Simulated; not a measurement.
# What PBEsol and HSE06 cost for GaN

The system is a periodic cell of composition GaN. A run at the HSE06 level (24 atoms, 1×1×1 shifted k mesh) needed 19 s, on one NVIDIA H100 GPU and 2 threads of an AMD EPYC 7R13 (Zen 3).

Cell: 24 atoms, space group F-43m, edges of 6.361, 6.361 and 9.542 Å, angles of 60°, 11.38 Å³ per atom. Single points with forces, populations and analysis of states, computed with an electronic-structure code. Settings: a 1×1×1 shifted k mesh; no spin polarisation; symmetry off.
- PBEsol (plane waves to 420 eV with PAW; also stress): 4.9 s on 2 threads of an AMD EPYC 7R13 (Zen 3); gap 2.92 eV, largest force 0.151 eV/Å
- r²SCAN (plane waves to 500 eV with PAW): 13 s on 2 threads of an AMD EPYC 7R13 (Zen 3); gap 3.39 eV, largest force 0.146 eV/Å
- HSE06 (plane waves to 420 eV with PAW): 19 s on one NVIDIA H100 GPU and 2 threads of an AMD EPYC 7R13 (Zen 3); gap 4.42 eV, largest force 0.130 eV/Å

No ratio to PBEsol is drawn for r²SCAN or HSE06, since the runs differ in hardware or settings. From PBEsol to HSE06 the gap goes from 2.92 to 4.42 eV. At one k point in this cell, the results of HSE06 may be off.

The HSE06 run was launched with `dft run in.yaml --threads 2 --pin off --max-ram 30400MiB --runs-dir r --events-out ev --progress --plain --backend cuda --devices 0, --max-vram 18GiB`.

Each time is the wall time of a single run on a shared host, where other jobs can slow it. Other jobs may have used the GPU too. The times of the program are those of a development build of December 2026. Gaps are read on the k mesh, which can miss the band edges. The 1×1×1 mesh is coarse, and a denser one would cost more. Results belong to these settings; their convergence is not shown here.
